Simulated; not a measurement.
# SiHO2F at 3 levels of theory: results, times and hardware

SiHO2F (SMILES O[O+]=[Si-]F) has 5 atoms, and is taken here as neutral and with spin multiplicity 1. A run at the CCSD(T)/def2-TZVPP level (149 basis functions) took 77 s, on 1 thread of an Intel Xeon at 2.5 GHz (Skylake/Cascade Lake). Every run below took under five minutes.

Neighbour distances: Si–F 1.62 Å, Si–O 1.59 Å, O–O 1.46 Å, O–H 0.97 Å. Single points, computed with an electronic-structure code. Each one ran with 1 thread of an Intel Xeon at 2.5 GHz (Skylake/Cascade Lake).

| Method | Basis | Energy (hartree) | Wall time | Notes |
| --- | --- | --- | --- | --- |
| r²SCAN-D4 | def2-SVP (65 functions) | −539.90730 | 2.6 s | no search from other starts |
| HF | STO-3G (25 functions) | −531.84389 | 0.54 s |  |

No ratio is drawn from the two times, since the runs differ in settings.

Another geometry was used too. Neighbour distances: Si–F 1.65 Å, Si–O 1.68 Å, O–O 1.45 Å, O–H 0.98 Å. Single point, computed with an electronic-structure code. Settings: def2-TZVPP (149 functions). CCSD(T) (8 frozen orbitals) took 77 s on 1 thread of an Intel Xeon at 2.5 GHz (Skylake/Cascade Lake). Result: energy −539.63504 hartree, correlation energy −0.87510 hartree.

The CCSD(T)/def2-TZVPP run was launched with `dft run input.yaml --threads 1 --pin off --max-ram 2610MiB --events-out events.jsonl --progress --plain --runs-dir runs`.

Each time is the wall time of a single run on a shared host, where other jobs can slow it. The times of the program are those of a development build of December 2026. Unless noted, its times include a search for a lower state from other starts. The results hold for the settings shown, and need not be converged.
